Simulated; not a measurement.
# The cost of calculations on Mg16O17

The system is a supercell of composition Mg16O17 with a charge of −2 per cell. A run at the HSE06 level (33 atoms, 1×1×1 shifted k mesh) took 13 s, on 8 threads of an Intel Xeon Platinum 8259CL (Cascade Lake). Every run below took under a minute.

Cell: 33 atoms, edges of 7.369 Å, angles of 109.5°, 9.33 Å³ per atom. Single points with forces, computed with an electronic-structure code. Settings: a 1×1×1 shifted k mesh; no spin polarisation.
- LDA (plane waves to 420 eV with PAW (an earlier set)): 1.8 s on 8 threads of an Intel Xeon Platinum 8259CL (Cascade Lake); gap 4.98 eV, largest force 0.153 eV/Å
- PBEsol (plane waves to 420 eV with PAW (an earlier set)): 2.0 s on 8 threads of an Intel Xeon Platinum 8259CL (Cascade Lake); gap 4.98 eV, largest force 0.023 eV/Å
- r²SCAN (plane waves to 500 eV with PAW (an earlier set)): 3.3 s on 8 threads of an Intel Xeon Platinum 8259CL (Cascade Lake); gap 5.83 eV, largest force 0.124 eV/Å
- HSE06 (plane waves to 420 eV with PAW (an earlier set)): 13 s on 8 threads of an Intel Xeon Platinum 8259CL (Cascade Lake); gap 6.85 eV, largest force 0.133 eV/Å
- HSE06 (plane waves to 420 eV with PAW (an earlier set)): 28 s on one NVIDIA H100 GPU and 2 threads of an AMD EPYC 7R13 (Zen 3); gap 6.85 eV, largest force 0.133 eV/Å

On like hardware and at like settings, HSE06 (CPU) took about 7.3 times as long as LDA. No ratio to LDA is drawn for r²SCAN or HSE06 (GPU), since the runs differ in hardware or settings. The gap is 1.87 eV wider with HSE06 (CPU) than with LDA.

The HSE06 (CPU) run was launched with `dft run input.yaml --threads 8 --pin off --max-ram 19783MiB --backend cpu --events-out ev --progress --plain --runs-dir out`.

Each time is the wall time of a single run on a shared host, where other jobs can slow it. Other jobs may have used the GPU too. The times of the program are those of a development build of December 2026. Gaps lie between the cell's highest filled and lowest empty level on the k mesh. The 1×1×1 mesh is coarse, and a denser one would cost more. The results hold for the settings shown, and need not be converged.
